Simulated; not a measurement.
# The cost of calculations on C3H10GeOSi

C3H10GeOSi (SMILES C[SiH2][CH]([GeH3])C=O) has 16 atoms, and is taken here as neutral and with spin multiplicity 1. A run at the CCSD(T)/def2-SVP level (156 basis functions) took 84 s, on 2 threads of an Arm Neoverse V2.

Neighbour distances include: Ge–C 1.98 Å, Si–C 1.88 to 1.91 Å, C–O 1.21 Å, C–C 1.49 Å. Single points, run with an electronic-structure code. Hardware for each run: 2 threads of an Arm Neoverse V2.

| Method | Basis | Energy (hartree) | Correlation energy (hartree) | Wall time | Notes |
| --- | --- | --- | --- | --- | --- |
| MP2 | def2-TZVPP (354 functions) | −2559.80390 | −1.13065 | 20 s | 18 frozen orbitals |
| CCSD(T) | def2-SVP (156 functions) | −2559.11327 | −1.02880 | 84 s | 18 frozen orbitals |

No cost ratio is given, since the runs differ in settings.

Another geometry was used too. Neighbour distances include: Ge–C 1.98 Å, Si–C 1.90 to 1.93 Å, C–O 1.20 Å, C–C 1.47 Å. Single point, computed with an electronic-structure code. Settings: def2-SVP (156 functions); no search from other starts. r²SCAN-D4 took 4.5 s on 2 threads of an Arm Neoverse V2. Result: energy −2561.40558 hartree, HOMO–LUMO gap 4.35 eV.

The CCSD(T)/def2-SVP run was launched with `dft run input.yaml --threads 2 --pin off --max-ram 5220MiB --events-out events.jsonl --progress --plain --runs-dir runs`.

Each time is the wall time of a single run on a host shared with other jobs, which makes it rough. The times of the program are those of a development build of December 2026. Unless noted, its times include a search for a lower state from other starts. Results belong to these settings; their convergence is not shown here.
